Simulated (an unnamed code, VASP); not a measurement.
# How long does HSE06 take for Na16Br10Cl6?

The system is an interface cell of composition Na16Br10Cl6. A run at the HSE06 level (32 atoms, 4×4×1 k mesh) finished in 16 s in the unnamed code, on one NVIDIA GB200 GPU and 8 threads of an Arm Neoverse V2.

Cell: 32 atoms, edges of 3.960, 3.960 and 47.204 Å, angles of 90°. Single points with forces, populations and analysis of states, run with the unnamed code. Settings: a 4×4×1 k mesh; no spin polarisation. Each run used one NVIDIA GB200 GPU and 8 threads of an Arm Neoverse V2.

| Method | Basis | Gap (eV) | Largest force (eV/Å) | Wall time |
| --- | --- | --- | --- | --- |
| r²SCAN | PAW, 500 eV | 5.32 | 0.010 | 3.8 s |
| HSE06 | PAW, 420 eV | 5.78 | 0.009 | 16 s |

No ratio is drawn from the two times, since the runs differ in settings.

Another structure of this composition: 32 atoms, edges of 3.960, 3.960 and 47.662 Å, angles of 90°. Single point with forces, stress and fields on a grid, run with VASP 6.6.1. Settings: plane waves to 400 eV with PAW (Br, Cl, Na_pv); a 6×6×1 k mesh; no spin polarisation. PBEsol result: gap 4.38 eV, largest force 0.309 eV/Å.

The HSE06 run was launched with `dft run in.yaml --threads 8 --pin off --max-ram 118750MiB --runs-dir r --events-out ev --progress --plain --backend cuda --devices 0, --max-vram 170GiB`.

Each time is the wall time of a single run on a host shared with other jobs, which makes it rough. Other jobs may have used the GPU too. The times of the unnamed code are those of a development build of December 2026. Gaps lie between the cell's highest filled and lowest empty level on the k mesh. The results hold for the settings shown, and need not be converged.
